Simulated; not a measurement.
# Timings for C2H6Mg: HF and r²SCAN

C2H6Mg has 9 atoms, and is taken here as neutral and with spin multiplicity 1. A run at the r²SCAN-D4/def2-SVP level (76 basis functions) took 2.2 s, on 2 threads of an AMD EPYC (Zen 3). Every run below took under ten seconds.

Neighbour distances: Mg–C 2.54 Å, C–C 1.30 Å, Mg–H 1.66 to 1.78 Å, C–H 1.08 to 1.15 Å. No bond of normal length joins C2H4Mg, H and H, which come within 0.83 Å. Single points, computed with an electronic-structure code. Each one ran with 2 threads of an AMD EPYC (Zen 3).

| Method | Basis | Energy (hartree) | Wall time | Notes |
| --- | --- | --- | --- | --- |
| r²SCAN-D4 | def2-SVP (76 functions) | −279.47972 | 2.2 s | no search from other starts |
| HF | STO-3G (25 functions) | −275.09262 | 0.26 s |  |

No ratio is drawn from the two times, since the runs differ in settings.

The r²SCAN-D4/def2-SVP run was launched with `dft run input.yaml --threads 2 --pin off --max-ram 4350MiB --events-out events.jsonl --progress --plain --runs-dir runs`.

Times are wall-clock times, each measured once on a shared host, where other jobs can slow it. The program was a development build of December 2026, and later builds may differ in speed. Unless noted, its times include a search for a lower state from other starts. Results belong to these settings; their convergence is not shown here.
